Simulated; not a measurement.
# C2H4Li: results and run times by method

C2H4Li has 7 atoms, and is taken here with a charge of −1 and with spin multiplicity 1. A run at the CCSD(T)/def2-TZVPPD level (164 basis functions) finished in 20 s, on 2 threads of an Arm Neoverse V1.

Neighbour distances include: C–C 1.23 Å, Li–C 2.02 Å, C–H 1.07 Å, Li–H 1.72 Å. No bond of normal length joins C2H2Li and H2, which come within 2.83 Å. Single points, computed with an electronic-structure code. Settings: def2-TZVPPD (164 functions). Hardware for each run: 2 threads of an Arm Neoverse V1.

| Method | Energy (hartree) | Correlation energy (hartree) | HOMO–LUMO gap (eV) | Wall time | Notes |
| --- | --- | --- | --- | --- | --- |
| PBE-D4 | −85.94920 | – | – | 1.6 s |  |
| r²SCAN-D4 | −86.02459 | – | – | 3.1 s |  |
| B3LYP-D4 | −86.11589 | – | – | 1.9 s |  |
| PBE0-D4 | −85.95804 | – | 4.56 | 1.9 s |  |
| ωB97M-V | −86.03335 | – | – | 7.5 s |  |
| CCSD(T) | −85.89739 | −0.45408 | – | 20 s | 2 frozen orbitals |

At the same numerical settings on the same kind of machine, r²SCAN-D4 took about 1.9 times as long as PBE-D4, ωB97M-V about 4.7 times and CCSD(T) about 12 times.

The CCSD(T) run was launched with `dft run in.yaml --threads 2 --pin off --events-out ev --progress --plain --max-ram 4352MiB`.

Each time is the wall time of a single run on a shared host, where other jobs can slow it. The times of the program are those of a development build of December 2026. Unless noted, its times include a search for a lower state from other starts. The results hold for the settings shown, and need not be converged.
